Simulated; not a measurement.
# The cost of calculations on TiNb

The system is a crystal of composition TiNb. A relaxation of cell and atoms at the r²SCAN level (8 atoms, 8×8×8 k mesh) finished in 7.5 min, on 4 threads of an Intel Xeon at 2.7 GHz. Every run below took under ten minutes.

Starting cell: 8 atoms, space group P2_1/m, edges of 5.472 Å, angles of 95.2°, 95.2° and 117°, 17.97 Å³ per atom. Relaxations of cell and atoms, computed with an electronic-structure code. Settings: an 8×8×8 k mesh; no spin polarisation. Each one ran with 4 threads of an Intel Xeon at 2.7 GHz.
- PBE (plane waves to 420 eV with PAW): 4.4 min; relaxed volume 17.65 Å³/atom, no gap
- PBEsol (plane waves to 420 eV with PAW): 4.0 min; relaxed volume 16.98 Å³/atom, no gap
- r²SCAN (plane waves to 500 eV with PAW; also fields on a grid): 7.5 min; relaxed volume 17.55 Å³/atom, no gap

No ratio to PBE is drawn for r²SCAN, since the runs differ in settings.

The r²SCAN run was launched with `dft run input.yaml --threads 4 --pin off --max-ram 6144MiB --backend cpu --events-out ev --progress --plain --runs-dir out`.

Times are wall-clock times, each measured once on a shared host, where other jobs can slow it. The program was a development build of December 2026, and later builds may differ in speed. The results hold for the settings shown, and need not be converged.
